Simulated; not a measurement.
# How long does CCSD(T) take for Ge4?

Ge4 has 4 atoms, and is taken here with a charge of −4 and with spin multiplicity 1. A run at the CCSD(T)/def2-SVPD level (152 basis functions) needed 85 s, on 4 threads of an Arm Neoverse N1, building on an earlier run. Every run below took under five minutes.

Neighbour distances: Ge–Ge 2.64 Å. Single points, run with an electronic-structure code. Settings: no search from other starts; started from an earlier run. Each one ran with 4 threads of an Arm Neoverse N1.

| Method | Basis | Energy (hartree) | Correlation energy (hartree) | HOMO–LUMO gap (eV) | Wall time | Notes |
| --- | --- | --- | --- | --- | --- | --- |
| BLYP-D4 | def2-TZVPD (216 functions) | −8307.64621 | – | 0.56 | 4.8 s |  |
| PBE-D4 | def2-TZVPD (216 functions) | −8306.17760 | – | 0.62 | 6.5 s | also forces |
| r²SCAN-D4 | def2-TZVPD (216 functions) | −8307.37268 | – | 0.92 | 11 s |  |
| PBE0-D4 | def2-TZVPD (216 functions) | −8306.36522 | – | 1.62 | 14 s |  |
| ωB97M-V | def2-TZVPD (216 functions) | −8306.92642 | – | 4.06 | 34 s |  |
| ωB97X-V | def2-TZVPD (216 functions) | −8306.58255 | – | 4.40 | 27 s |  |
| B2PLYP | def2-TZVPD (216 functions) | −8305.93060 | – | – | 25 s | 36 frozen orbitals |
| MP2 | def2-TZVPD (216 functions) | −8301.79085 | −1.08044 | – | 15 s | 36 frozen orbitals |
| RPA@PBE | def2-TZVPD (216 functions) | −8302.14881 | −1.53222 | – | 14 s | 36 frozen orbitals |
| CCSD(T) | def2-SVPD (152 functions) | −8300.62758 | −0.99811 | – | 85 s | 36 frozen orbitals |

No ratio to PBE-D4/def2-TZVPD is drawn for the higher levels, since the runs differ in settings. The highest filled level lies above zero in at least one run, where the extra charge is then held only by the finite basis.

The CCSD(T)/def2-SVPD run was launched with `dft run in.yaml --threads 4 --pin off --events-out ev --progress --plain --max-ram 3916MiB`.

Times are wall-clock times, each measured once on a host shared with other jobs, which makes it rough. The program was a development build of December 2026, and later builds may differ in speed. The results hold for the settings shown, and need not be converged.
